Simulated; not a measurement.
# Al2BH4OF at 2 levels of theory: results, times and hardware

Al2BH4OF has 9 atoms, and is taken here with a charge of +1 and with spin multiplicity 2. A run at the PBE-QIDH/def2-TZVPD level (239 basis functions) took 37 s, on 2 threads of an Arm Neoverse V2.

Neighbour distances include: Al–O 1.70 Å, Al–B 2.15 Å, B–F 1.35 Å, B–O 1.34 Å. Single point, computed with an electronic-structure code. Settings: def2-TZVPD (239 functions); unrestricted. PBE-QIDH (13 frozen orbitals) took 37 s on 2 threads of an Arm Neoverse V2. Result: energy −686.39289 hartree.

Another geometry was used too. Neighbour distances: Al–O 1.61 Å, Al–B 1.99 Å, B–O 1.61 Å, Al–H 1.10 to 1.81 Å. No bond of normal length joins F and Al2BH4O, which come within 1.81 Å. The geometry need not be a minimum. Single point, run with an electronic-structure code. Settings: def2-TZVPP (233 functions); unrestricted. PBE took 32 s on 2 threads of an Arm Neoverse V2. Result: energy −686.21552 hartree.

The PBE-QIDH/def2-TZVPD run was launched with `dft run in.yaml --threads 2 --pin off --events-out ev --progress --plain --max-ram 4352MiB`.

Times are wall-clock times, each measured once on a shared host, where other jobs can slow it. The times of the program are those of a development build of December 2026. Unless noted, its times include a search for a lower state from other starts. Results belong to these settings; their convergence is not shown here.
